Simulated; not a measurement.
# CH3MgSSi at 2 levels of theory: results, times and hardware

CH3MgSSi (SMILES [MgH][CH2][Si]#[S+]) has 7 atoms, and is taken here with a charge of +1 and with spin multiplicity 1. A run at the r²SCAN-D4/def2-SVP level (83 basis functions) needed 1.6 s, on 2 threads of an Intel Xeon at 2.7 GHz. Every run below took under ten seconds.

Neighbour distances include: Si–S 1.98 Å, Si–C 1.81 Å, Mg–C 2.24 Å, Mg–H 1.58 Å. Single points, computed with an electronic-structure code. Each one ran with 2 threads of an Intel Xeon at 2.7 GHz.

| Method | Basis | Energy (hartree) | Wall time | Notes |
| --- | --- | --- | --- | --- |
| r²SCAN-D4 | def2-SVP (83 functions) | −926.96760 | 1.6 s | no search from other starts |
| HF | STO-3G (35 functions) | −914.84221 | 0.26 s |  |

No cost ratio is given, since the runs differ in settings.

The r²SCAN-D4/def2-SVP run was launched with `dft run input.yaml --threads 2 --pin off --max-ram 4350MiB --events-out events.jsonl --progress --plain --runs-dir runs`.

Times are wall-clock times, each measured once on a shared host, where other jobs can slow it. The times of the program are those of a development build of December 2026. Unless noted, its times include a search for a lower state from other starts. Results belong to these settings; their convergence is not shown here.
